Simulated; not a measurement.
# C2H8ClNSi2 at 3 levels of theory: results, times and hardware

C2H8ClNSi2 has 14 atoms, and is taken here as neutral and with spin multiplicity 1. A run at the CCSD(T)/def2-SVP level (136 basis functions) finished in 11 s, on 4 threads of an Arm Neoverse V2.

Neighbour distances include: Si–Cl 2.09 Å, Si–Si 2.61 Å, Si–N 1.73 Å, Si–C 1.88 to 1.92 Å. Single points, computed with an electronic-structure code. Each run used 4 threads of an Arm Neoverse V2.
- MP2 (def2-TZVPP, 331 functions; 18 frozen orbitals): 5.7 s; energy −1173.38578 hartree, correlation energy −0.98758 hartree
- CCSD(T) (def2-SVP, 136 functions; 18 frozen orbitals): 11 s; energy −1172.73957 hartree, correlation energy −0.86582 hartree

No ratio is drawn from the two times, since the runs differ in settings.

Another geometry was used too. Neighbour distances include: Si–Cl 2.03 Å, Si–Si 2.75 Å, Si–N 1.72 Å, Si–C 1.91 to 1.93 Å. Single point, run with an electronic-structure code. Settings: def2-SVP (136 functions); no search from other starts. r²SCAN-D4 took 1.6 s on 4 threads of an Arm Neoverse V2. Result: energy −1174.46926 hartree.

The CCSD(T)/def2-SVP run was launched with `dft run input.yaml --threads 4 --pin off --max-ram 7830MiB --events-out events.jsonl --progress --plain --runs-dir runs`.

Each time is the wall time of a single run on a shared host, where other jobs can slow it. The program was a development build of December 2026, and later builds may differ in speed. Unless noted, its times include a search for a lower state from other starts. The results hold for the settings shown, and need not be converged.
